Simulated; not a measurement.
# CuPbH2SO6: results and run times by method

The system is a periodic cell of composition CuPbH2SO6. A run at the r²SCAN level (22 atoms, 5×4×3 k mesh) took 1.7 min, on 8 threads of an Intel Xeon at 2.5 GHz (Skylake/Cascade Lake).

Cell: 22 atoms, space group P2_1/m, edges of 4.683, 5.646 and 9.682 Å, angles of 90°, 102.7° and 90°, 11.35 Å³ per atom. Single points with forces, stress and field gradients, computed with an electronic-structure code. Settings: a 5×4×3 k mesh; spin-polarised. Hardware for each run: 8 threads of an Intel Xeon at 2.5 GHz (Skylake/Cascade Lake).
- LDA+U (plane waves to 420 eV with PAW (an earlier set); U = 4 eV on Cu; also populations): 55 s; gap 1.04 eV, pressure −4.7 GPa, largest force 0.361 eV/Å, net moment 2.00 μB
- PBEsol (plane waves to 820 eV with PAW with unfrozen cores): 12 min; gap 0.49 eV, pressure −0.7 GPa, largest force 0.142 eV/Å, net moment 2.00 μB
- r²SCAN (plane waves to 500 eV with PAW (an earlier set); also populations): 1.7 min; gap 1.45 eV, pressure −1.6 GPa, largest force 0.678 eV/Å, net moment 2.00 μB

No ratio to LDA+U is drawn for r²SCAN, since the runs differ in settings.

The r²SCAN run was launched with `dft run input.yaml --threads 8 --pin off --max-ram 18432MiB --backend cpu --events-out ev --progress --plain --runs-dir out`.

Times are wall-clock times, each measured once on a host shared with other jobs, which makes it rough. The times of the program are those of a development build of December 2026. With spin, its times can include a search for a lower state. Gaps are read on the k mesh, which can miss the band edges. The results hold for the settings shown, and need not be converged.
